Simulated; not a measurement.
# What PBEsol and HSE06 cost for Ga31Sb33

The system is a supercell of composition Ga31Sb33 with a charge of −1 per cell. A run at the HSE06 level (64 atoms, 1×1×1 shifted k mesh) needed 1.8 min, on one NVIDIA GB200 GPU and 8 threads of an Arm Neoverse V2. Every run below took under five minutes.

Cell: 64 atoms, edges of 12.227 Å, angles of 90°, 28.56 Å³ per atom. Single point with forces, populations and analysis of states, computed with an electronic-structure code. Settings: plane waves to 420 eV with PAW; a 1×1×1 shifted k mesh; spin-polarised; symmetry off. HSE06 took 1.8 min on one NVIDIA GB200 GPU and 8 threads of an Arm Neoverse V2. Result: largest force 0.089 eV/Å.

At one k point in this cell, the results of HSE06 may be off.

Starting cell: 64 atoms, edges of 12.227 Å, angles of 90°, 28.56 Å³ per atom. Its atoms' positions may differ from those above. Relaxation of the atoms, run with an electronic-structure code. Further output: populations. Settings: plane waves to 420 eV with PAW; a 1×1×1 shifted k mesh; spin-polarised; symmetry off. PBEsol took 10 s on one NVIDIA GB200 GPU and 8 threads of an Arm Neoverse V2. Result: gap 0.04 eV, net moment 0.77 μB.

The HSE06 run was launched with `dft run in.yaml --threads 8 --pin off --max-ram 118750MiB --runs-dir r --events-out ev --progress --plain --backend cuda --devices 0, --max-vram 170GiB`.

Times are wall-clock times, each measured once on a host shared with other jobs, which makes it rough. Other jobs may have used the GPU too. The times of the program are those of a development build of December 2026. With spin, its times can include a search for a lower state. Gaps lie between the cell's highest filled and lowest empty level on the k mesh. Results belong to these settings; their convergence is not shown here.
